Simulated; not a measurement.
# The cost of calculations on InSiH3OF

InSiH3OF (SMILES [F][In].[H].[O][SiH2]) has 7 atoms, and is taken here as neutral and with spin multiplicity 2. A run at the r²SCAN-D4/def2-SVP level (87 basis functions) finished in 1.8 s, on 2 threads of an Intel Xeon 6975P-C (Granite Rapids). Every run below took under ten seconds.

Neighbour distances: In–F 2.15 Å, Si–O 1.51 Å, Si–H 1.45 to 1.46 Å. No bond of normal length joins InF, SiH2O and H, which come within 2.25 Å. Single points, run with an electronic-structure code. Settings: unrestricted. Each one ran with 2 threads of an Intel Xeon 6975P-C (Granite Rapids).
- r²SCAN-D4 (def2-SVP, 87 functions; no search from other starts; core potential): 1.8 s; energy −656.18957 hartree
- HF (STO-3G, 49 functions): 1.8 s; energy −6141.90291 hartree

No ratio is drawn from the two times, since the runs differ in settings. ⟨S²⟩ of the unrestricted determinant reaches 1.37, against 0.75 for a pure spin state.

The r²SCAN-D4/def2-SVP run was launched with `dft run input.yaml --threads 2 --pin off --max-ram 4350MiB --events-out events.jsonl --progress --plain --runs-dir runs`.

Times are wall-clock times, each measured once on a host shared with other jobs, which makes it rough. The times of the program are those of a development build of December 2026. Unless noted, its times include a search for a lower state from other starts. The results hold for the settings shown, and need not be converged.
